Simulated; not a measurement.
# What PBE and r²SCAN cost for Sc2ZnSe4

The system is a crystal of composition Sc2ZnSe4. A run at the r²SCAN level (14 atoms, 5×5×5 k mesh) finished in 71 s, on 1 thread of an Arm Neoverse V2. Every run below took under five minutes.

Cell: 14 atoms, space group Fd-3m, edges of 7.787 Å, angles of 60°, 23.85 Å³ per atom. Single points with forces, stress, populations and field gradients, computed with an electronic-structure code. Settings: a 5×5×5 k mesh; no spin polarisation. Each run used 1 thread of an Arm Neoverse V2.
- PBE (plane waves to 420 eV with PAW): 34 s; gap 0.12 eV, pressure 0.9 GPa, largest force 0.097 eV/Å
- r²SCAN (plane waves to 500 eV with PAW; also fields on a grid): 71 s; gap 0.52 eV, pressure −0.3 GPa, largest force 0.038 eV/Å

No ratio is drawn from the two times, since the runs differ in settings.

The r²SCAN run was launched with `dft run input.yaml --threads 1 --pin off --max-ram 2560MiB --backend cpu --events-out ev --progress --plain --runs-dir out`.

Times are wall-clock times, each measured once on a shared host, where other jobs can slow it. The times of the program are those of a development build of December 2026. Gaps are read on the k mesh, which can miss the band edges. The results hold for the settings shown, and need not be converged.
